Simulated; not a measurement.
# Timings for CH12OSi4: r²SCAN and PBE0

CH12OSi4 (SMILES [SiH3]O[SiH2]C([SiH3])[SiH3]) has 18 atoms, and is taken here as neutral and with spin multiplicity 3, which need not be its ground state. A run at the PBE0/def2-SVPD level (235 basis functions) finished in 55 s, on 4 threads of an Arm Neoverse V2.

Neighbour distances: Si–O 1.66 Å, Si–C 1.88 to 1.89 Å, Si–H 1.49 to 1.50 Å, C–H 1.11 Å. Single point, computed with an electronic-structure code. Settings: def2-SVPD (235 functions); unrestricted. PBE0 took 55 s on 4 threads of an Arm Neoverse V2. Result: energy −1277.27739 hartree.

Another geometry was used too. Neighbour distances: Si–O 1.61 to 1.62 Å, Si–C 1.90 Å, Si–H 1.46 to 1.47 Å, C–H 1.09 Å. Single point, run with an electronic-structure code. Settings: def2-SVP (160 functions); unrestricted; no search from other starts. r²SCAN-D4 took 9.6 s on 4 threads of an Arm Neoverse V2. Result: energy −1277.72141 hartree.

The PBE0/def2-SVPD run was launched with `dft run input.yaml --threads 4 --pin off --max-ram 7830MiB --events-out events.jsonl --progress --plain --runs-dir runs`.

Times are wall-clock times, each measured once on a host shared with other jobs, which makes it rough. The program was a development build of December 2026, and later builds may differ in speed. Unless noted, its times include a search for a lower state from other starts. The results hold for the settings shown, and need not be converged.
